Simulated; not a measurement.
# CH4BFZn at 11 levels of theory: results, times and hardware

CH4BFZn (SMILES [CH3][Zn][BH]F) has 8 atoms, and is taken here as neutral and with spin multiplicity 1. A run at the CCSD(T)/def2-TZVPP level (213 basis functions) took 32 s, on 4 threads of an Intel Xeon Platinum 8488C (Sapphire Rapids). Every run below took under a minute.

Neighbour distances include: Zn–C 1.95 Å, Zn–B 2.10 Å, B–F 1.33 Å, C–H 1.09 Å. Single points, computed with an electronic-structure code. Hardware for each run: 4 threads of an Intel Xeon Platinum 8488C (Sapphire Rapids).

| Method | Basis | Energy (hartree) | Correlation energy (hartree) | HOMO–LUMO gap (eV) | Dipole (D) | Wall time | Notes |
| --- | --- | --- | --- | --- | --- | --- | --- |
| LDA | def2-TZVPP (213 functions) | −1940.48306 | – | 2.75 | – | 0.70 s |  |
| revPBE-D4 | def2-TZVPP (213 functions) | −1944.52629 | – | 2.91 | – | 1.0 s |  |
| B97M-V | def2-TZVPP (213 functions) | −1944.30378 | – | 3.28 | – | 2.8 s |  |
| r²SCAN-D4 | def2-TZVPP (213 functions) | −1944.58738 | – | 3.36 | 0.68 | 1.9 s | also forces |
| BHLYP-D4 | def2-TZVPP (213 functions) | −1944.57395 | – | 6.84 | – | 1.4 s |  |
| HSE06-D4 | def2-TZVPP (213 functions) | −1944.24588 | – | 4.14 | – | 1.5 s |  |
| PBE0-D4 | def2-TZVPP (213 functions) | −1944.25637 | – | 4.92 | – | 1.4 s |  |
| PBE-QIDH | def2-TZVPP (213 functions) | −1943.98401 | – | – | – | 2.4 s | 12 frozen orbitals |
| MP2 | def2-QZVPP (391 functions) | −1943.36988 | −1.11854 | – | – | 7.5 s | 12 frozen orbitals |
| RPA@PBE | def2-TZVPP (213 functions) | −1943.63937 | −1.50632 | – | – | 3.3 s | 12 frozen orbitals |
| CCSD(T) | def2-TZVPP (213 functions) | −1943.25369 | −1.05123 | – | – | 32 s | 12 frozen orbitals |

With matching settings and hardware, PBE-QIDH/def2-TZVPP took about 2.4 times as long as revPBE-D4/def2-TZVPP, RPA@PBE/def2-TZVPP about 3.3 times and CCSD(T)/def2-TZVPP about 32 times. No ratio to revPBE-D4/def2-TZVPP is drawn for r²SCAN-D4/def2-TZVPP or MP2/def2-QZVPP, since the runs differ in settings.

The CCSD(T)/def2-TZVPP run was launched with `dft run in.yaml --threads 4 --pin off --events-out ev --progress --plain --max-ram 10444MiB`.

Times are wall-clock times, each measured once on a shared host, where other jobs can slow it. The times of the program are those of a development build of December 2026. Unless noted, its times include a search for a lower state from other starts. The results hold for the settings shown, and need not be converged.
